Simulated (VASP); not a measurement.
# Li2SrPS4 at 2 levels of theory: results, times and hardware

The system is a crystal of composition Li2SrPS4. A run at the r²SCAN level (8 atoms, 4×4×4 shifted k mesh) finished in 16 min in VASP, with 1 MPI rank on an AMD EPYC (Zen 3).

Cell: 8 atoms, space group I-42m, edges of 6.050 Å, angles of 114.4°, 114.4° and 100.1°, 20.89 Å³ per atom. Single points with forces and stress, run with VASP 6.6.1. Settings: no spin polarisation. Each run used 1 MPI rank on an AMD EPYC (Zen 3).

| Method | Basis | k mesh | Gap (eV) | Pressure (GPa) | Largest force (eV/Å) | Wall time | Notes |
| --- | --- | --- | --- | --- | --- | --- | --- |
| LDA | PAW (Li_sv, P, S, Sr_sv), 750 eV | 4×4×4 | none | −4.0 | 0.285 | 3.7 min | also fields on a grid |
| r²SCAN | PAW (Li_sv, P, S, Sr_sv), 830 eV | 4×4×4 shifted | none | −1.3 | 0.336 | 16 min |  |

No ratio is drawn from the two times, since the runs differ in settings. The time of r²SCAN includes a first step with PBE, which took 3.7 min.

Each step of the r²SCAN run was launched with `mpirun -np 1 vasp_std > vasp.out`.

Each time is the wall time of a single run on a host shared with other jobs, which makes it rough. The results hold for the settings shown, and need not be converged.
